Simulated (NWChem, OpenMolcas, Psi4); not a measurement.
# SiH3O4 at 12 levels of theory: results, times and hardware

SiH3O4 (SMILES [O][Si](O)(O)O) has 8 atoms, and is taken here as neutral and with spin multiplicity 4, which need not be its ground state. A run at the CCSD(T)/6-31G* level (80 basis functions) finished in OpenMolcas, on 1 thread of an Intel Xeon 6975P-C (Granite Rapids).

Neighbour distances: Si–O 1.62 to 1.66 Å, O–H 0.96 Å. Single points, computed with Psi4 1.11. Settings: 6-31G* (80 functions); unrestricted.

| Method | Energy (hartree) | Correlation energy (hartree) | Dipole (D) | Wall time | Hardware | Notes |
| --- | --- | --- | --- | --- | --- | --- |
| PBE | −591.52775 | – | 0.60 | 31 s | 1 thread, Intel Xeon Platinum 8375C (Ice Lake) |  |
| r²SCAN | −591.80540 | – | 0.53 | 2.2 min | 1 thread, Intel Xeon Platinum 8375C (Ice Lake) |  |
| HF | −589.91038 | – | 1.85 | 5.1 s | 1 thread, Intel Xeon 6975P-C (Granite Rapids) | also forces |
| B3LYP | −591.98233 | – | 0.53 | 43 s | 1 thread, Intel Xeon 6975P-C (Granite Rapids) | also forces |
| ωB97M-V | −591.83844 | – | 0.86 | 11 min | 1 thread, Intel Xeon 6975P-C (Granite Rapids) |  |
| DSD-PBEP86 | −591.07954 | – | – | 38 s | 1 thread, Intel Xeon Platinum 8375C (Ice Lake) | 9 frozen orbitals; density fitting for correlation |
| MP2 | −590.63787 | −0.72749 | – | 4.8 s | 1 thread, Intel Xeon 6975P-C (Granite Rapids) | 9 frozen orbitals |
| MP3 | −590.65377 | −0.74339 | – | 9.9 s | 1 thread, Intel Xeon Platinum 8375C (Ice Lake) | 9 frozen orbitals |
| CCSD | −590.68056 | −0.77019 | – | 88 s | 1 thread, Intel Xeon 6975P-C (Granite Rapids) | 9 frozen orbitals |

On like hardware and at like settings, CCSD took about 18 times as long as MP2. No ratio to MP2 is drawn for MP3, since the runs differ in hardware. MP2 gives 94 % of the correlation energy of CCSD. The T1 diagnostic reaches 0.087, so coupled cluster is less dependable here than usual.

The geometry is the same as above. Single points, run with OpenMolcas 26.06. Settings: 6-31G* (80 functions). Hardware for each run: 1 thread of an Intel Xeon 6975P-C (Granite Rapids).

| Method | Energy (hartree) | Dipole (D) | Notes |
| --- | --- | --- | --- |
| PBE | −591.52775 | 0.60 | unrestricted |
| r²SCAN | −591.80539 | 0.53 | unrestricted |
| HF | −589.91038 | 1.85 | unrestricted |
| PBE0 | −591.52056 | 1.11 | unrestricted |
| CCSD(T) | −590.70495 | – | 9 frozen orbitals; restricted open-shell |

The geometry is the same as above. Single points, run with NWChem 7.3.0. Settings: 6-31G* (80 functions); unrestricted. Each run used 1 thread of an Intel Xeon Platinum 8259CL (Cascade Lake).

| Method | Energy (hartree) | Correlation energy (hartree) | Dipole (D) | Notes |
| --- | --- | --- | --- | --- |
| SVWN5 | −588.69057 | – | 0.71 |  |
| B3LYP | −591.98234 | – | 0.53 |  |
| MP2 | −590.63787 | −0.72749 | – | 9 frozen orbitals |

The CCSD(T) run was launched with `pymolcas calc.input > calc.log`.

Times are wall-clock times, each measured once on a host shared with other jobs, which makes it rough. The results hold for the settings shown, and need not be converged.
